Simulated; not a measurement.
What LDA and CCSD(T) cost for C2H3BrO

C2H3BrO (SMILES C=C(O)Br) has 7 atoms, and is taken here as neutral and with spin multiplicity 1. A run at the CCSD(T)/def2-TZVPP level (183 basis functions) needed 74 s, on 2 threads of an Arm Neoverse V2. Every run below took under five minutes.

Neighbour distances include: C–Br 1.88 Å, C–O 1.34 Å, C–C 1.33 Å, O–H 0.96 Å. Single points, run with an electronic-structure code. Hardware for each run: 2 threads of an Arm Neoverse V2.

Method     Basis                       Energy (hartree)  Correlation energy (hartree)  HOMO–LUMO gap (eV)  Dipole (D)  Wall time  Notes
LDA        def2-TZVPP (183 functions)  −2722.61784       –                             4.86                –           1.1 s
revPBE-D4  def2-TZVPP (183 functions)  −2727.18258       –                             4.87                –           1.9 s
B97M-V     def2-TZVPP (183 functions)  −2726.94671       –                             5.48                –           8.0 s
r²SCAN-D4  def2-TZVPP (183 functions)  −2727.33371       –                             5.41                2.24        4.6 s      also forces
BHLYP-D4   def2-TZVPP (183 functions)  −2727.33807       –                             9.09                –           2.7 s
HSE06-D4   def2-TZVPP (183 functions)  −2726.95927       –                             6.31                –           2.8 s
PBE0-D4    def2-TZVPP (183 functions)  −2726.96275       –                             7.09                –           2.6 s
B2PLYP     def2-TZVPP (183 functions)  −2726.92878       –                             –                   –           4.6 s      12 frozen orbitals
MP2        def2-QZVPP (350 functions)  −2726.04262       −1.19609                      –                   –           17 s       12 frozen orbitals
RPA@PBE    def2-TZVPP (183 functions)  −2726.03163       −1.28924                      –                   –           4.2 s      12 frozen orbitals
CCSD(T)    def2-TZVPP (183 functions)  −2725.68083       −0.89064                      –                   –           74 s       12 frozen orbitals

With matching settings and hardware, B2PLYP/def2-TZVPP took about 4.4 times as long as LDA/def2-TZVPP, RPA@PBE/def2-TZVPP about 4.0 times and CCSD(T)/def2-TZVPP about 70 times. No ratio to LDA/def2-TZVPP is drawn for r²SCAN-D4/def2-TZVPP or MP2/def2-QZVPP, since the runs differ in settings.

The CCSD(T)/def2-TZVPP run was launched with:
    dft run in.yaml --threads 2 --pin off --events-out ev --progress --plain --max-ram 4352MiB

Each time is the wall time of a single run on a shared host, where other jobs can slow it. The times of the program are those of a development build of December 2026. Unless noted, its times include a search for a lower state from other starts. The results hold for the settings shown, and need not be converged.
